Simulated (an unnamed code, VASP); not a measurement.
# What PBE and G₀W₀+BSE@LDA cost for SnS

The system is a crystal of composition SnS. A run at the G₀W₀+BSE@LDA level (2 atoms, 5×5×5 k mesh) needed 11 min in VASP, with 1 MPI rank on an AMD EPYC 9R45 (Zen 5).

Cell: 2 atoms, space group F-43m, edges of 4.618 Å, angles of 60°, 34.81 Å³ per atom. Single points, computed with VASP 6.6.1. Settings: no spin polarisation.

| Method | Basis | k mesh | Gap (eV) | Lowest direct exciton (eV) | Pressure (GPa) | Wall time | Hardware | Notes |
| --- | --- | --- | --- | --- | --- | --- | --- | --- |
| PBE | PAW (S_GW, Sn_d_GW), 450 eV | 5×5×5 | 0.52 | – | −0.1 | 9.2 s | 1 MPI rank, AMD EPYC 9R45 (Zen 5) |  |
| HF | PAW (S, Sn_d), 400 eV | 4×4×4 | 4.87 | – | 2.9 | 9.5 min | 1 MPI rank, AMD EPYC 7R13 (Zen 3) | also fields on a grid |
| HSE06 | PAW (S, Sn_d), 520 eV | 4×4×4 | 0.58 | – | −0.8 | 39 min | 1 MPI rank, Intel Xeon Platinum 8259CL (Cascade Lake) | PRECFOCK = Fast; also bands on a path |
| PBE0 | PAW (S, Sn_d), 400 eV | 6×6×6 | 1.36 | – | −0.7 | 39 min | 1 MPI rank, Intel Xeon Platinum 8375C (Ice Lake) |  |
| G₀W₀@PBE | PAW (S_GW, Sn_d_GW), 450 eV | 4×4×4 | 0.59 | – | – | 12 min | 1 MPI rank, Intel Xeon 6975P-C (Granite Rapids) | 457 bands; screening to 200 eV; PRECFOCK = Fast |
| QSGW@PBEsol | PAW (S_GW, Sn_d_GW), 500 eV | 3×3×3 | 1.64 | – | – | 34 min | 1 MPI rank, Intel Xeon Platinum 8375C (Ice Lake) | 300 bands; screening to 150 eV; 4 iterations; PRECFOCK = Fast |
| evGW₀@PBE | PAW (S_GW, Sn_d_GW), 450 eV | 4×4×4 | 0.41 | – | – | 13 min | 1 MPI rank, AMD EPYC 7R13 (Zen 3) | 123 bands; screening to 80 eV; 4 iterations; PRECFOCK = Fast |
| G₀W₀+BSE@LDA | PAW (S_GW, Sn_d_GW), 450 eV | 5×5×5 | 0.78 | 0.97 | – | 11 min | 1 MPI rank, AMD EPYC 9R45 (Zen 5) | 168 bands; screening to 100 eV; BSE over 4 filled and 4 empty bands; PRECFOCK = Fast in GW |

No ratio to PBE is drawn for the higher levels, since the runs differ in hardware or settings. The 0.59 eV of G₀W₀@PBE is a quasiparticle gap; its starting point has 0.18 eV. The exciton of G₀W₀+BSE@LDA is to be compared with that run's direct quasiparticle gap of 1.20 eV. The times of HF, HSE06 and PBE0 include a first step with PBE, which took 6.2 s, 8.7 s and 14 s. Of the 11 min for G₀W₀+BSE@LDA, the GW step itself took 9.0 min and the BSE step took 76 s.

The cell is the same as above. Single points with forces and stress, computed with the unnamed code. Settings: no spin polarisation.

| Method | Basis | k mesh | Gap (eV) | Pressure (GPa) | Hardware | Notes |
| --- | --- | --- | --- | --- | --- | --- |
| PBE | all-electron LAPW | 4×4×4 | 0.19 | −0.2 | 1 thread, Arm Neoverse V1 |  |
| r²SCAN | PAW, 500 eV | 7×7×7 | 0.45 | −0.9 | 2 threads, Intel Xeon at 2.5 GHz (Skylake/Cascade Lake) | also bands on a path and band characters |
| HF | PAW, 420 eV | 4×4×4 | 4.76 | 3.3 | 1 × NVIDIA H100 + 2 threads, AMD EPYC 7R13 (Zen 3) | also bands on a path |
| B3LYP | PAW, 420 eV | 4×4×4 | 1.05 | 1.0 | 1 × NVIDIA H100 + 2 threads, AMD EPYC 7R13 (Zen 3) | also bands on a path |

No ratio to PBE is drawn for r²SCAN or B3LYP, since the runs differ in hardware and settings.

The starting cell is the same as above. Relaxations of cell and atoms, computed with the unnamed code. Further output: fields on a grid. Settings: plane waves to 420 eV with PAW; no spin polarisation.

| Method | k mesh | Relaxed volume (Å³/atom) | Gap (eV) | Hardware |
| --- | --- | --- | --- | --- |
| PBE | 7×7×7 | 34.73 | 0.39 | 2 threads, AMD EPYC (Zen 3) |
| PBEsol0 | 4×4×4 | 33.03 | 0.88 | 1 × NVIDIA H100 + 2 threads, AMD EPYC 7R13 (Zen 3) |

Starting cell: 2 atoms, space group F-43m, edges of 4.615 Å, angles of 60°, 34.75 Å³ per atom. Relaxations of cell and atoms, run with the unnamed code. Further output: fields on a grid. Settings: a 6×6×6 k mesh; no spin polarisation. Hardware for each run: 2 threads of an Arm Neoverse V2.

| Method | Basis | Relaxed volume (Å³/atom) | Gap (eV) |
| --- | --- | --- | --- |
| LDA | PAW, 420 eV | 31.93 | none |
| r²SCAN | PAW, 500 eV | 34.02 | 0.30 |

Each step of the G₀W₀+BSE@LDA run was launched with `mpirun -np 1 vasp_std > vasp.out`.

Times are wall-clock times, each measured once on a host shared with other jobs, which makes it rough. The unnamed code was a development build of December 2026. Gaps are read on the k mesh, which can miss the band edges. The results hold for the settings shown, and need not be converged.
